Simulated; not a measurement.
# C2H3SSi: results and run times by method

C2H3SSi (SMILES CC#[Si][S-]) has 7 atoms, and is taken here with a charge of −1 and with spin multiplicity 1. A run at the CCSD(T)/def2-TZVPPD level (224 basis functions) needed 1.7 min, on 2 threads of an Arm Neoverse V1. Every run below took under five minutes.

Neighbour distances: Si–S 2.00 Å, Si–C 1.62 Å, C–C 1.47 Å, C–H 1.10 Å. Single points, run with an electronic-structure code. Settings: def2-TZVPPD (224 functions). Hardware for each run: 2 threads of an Arm Neoverse V1.
- PBE-D4: 3.5 s; energy −765.32131 hartree
- r²SCAN-D4: 8.0 s; energy −765.63474 hartree
- B3LYP-D4: 4.9 s; energy −765.78356 hartree
- PBE0-D4: 4.6 s; energy −765.37921 hartree, HOMO–LUMO gap 3.71 eV
- ωB97M-V: 17 s; energy −765.65253 hartree
- CCSD(T) (12 frozen orbitals): 1.7 min; energy −764.64097 hartree, correlation energy −0.70288 hartree

With matching settings and hardware, r²SCAN-D4 took about 2.3 times as long as PBE-D4, ωB97M-V about 4.9 times and CCSD(T) about 30 times.

The CCSD(T) run was launched with `dft run in.yaml --threads 2 --pin off --events-out ev --progress --plain --max-ram 4352MiB`.

Each time is the wall time of a single run on a host shared with other jobs, which makes it rough. The times of the program are those of a development build of December 2026. Unless noted, its times include a search for a lower state from other starts. The results hold for the settings shown, and need not be converged.
